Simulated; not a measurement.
# SnSiNHF2 at 4 levels of theory: results, times and hardware

SnSiNHF2 (SMILES F[SiH](F)[N]=[Sn]) has 6 atoms, and is taken here as neutral and with spin multiplicity 1. A run at the CCSD(T)/def2-SVP level (91 basis functions) needed 13 s, on 1 thread of an Intel Xeon Platinum 8259CL (Cascade Lake).

Neighbour distances: Sn–N 1.88 Å, Si–F 1.62 Å, Si–N 1.69 Å, Si–H 1.48 Å. Single points, run with an electronic-structure code. Settings: core potential. Hardware for each run: 1 thread of an Intel Xeon Platinum 8259CL (Cascade Lake).
- PBE0 (def2-TZVPD, 225 functions; also forces): 19 s; energy −758.75110 hartree, HOMO–LUMO gap 5.06 eV, dipole 5.94 D
- MP2 (def2-TZVPP, 199 functions; 12 frozen orbitals): 10 s; energy −757.60961 hartree, correlation energy −1.12779 hartree
- CCSD(T) (def2-SVP, 91 functions; 12 frozen orbitals): 13 s; energy −756.78944 hartree, correlation energy −0.75940 hartree

No ratio to PBE0/def2-TZVPD is drawn for MP2/def2-TZVPP or CCSD(T)/def2-SVP, since the runs differ in settings.

Another geometry was used too. Neighbour distances: Sn–N 1.85 Å, Si–F 1.60 Å, Si–N 1.71 Å, Si–H 1.44 Å. Single point, run with an electronic-structure code. Settings: def2-SVP (91 functions); no search from other starts; core potential. r²SCAN-D4 took 2.7 s on 1 thread of an Intel Xeon Platinum 8259CL (Cascade Lake). Result: energy −758.62003 hartree, HOMO–LUMO gap 3.89 eV.

The CCSD(T)/def2-SVP run was launched with `dft run input.yaml --threads 1 --pin off --max-ram 2610MiB --events-out events.jsonl --progress --plain --runs-dir runs`.

Times are wall-clock times, each measured once on a host shared with other jobs, which makes it rough. The times of the program are those of a development build of December 2026. Unless noted, its times include a search for a lower state from other starts. The results hold for the settings shown, and need not be converged.
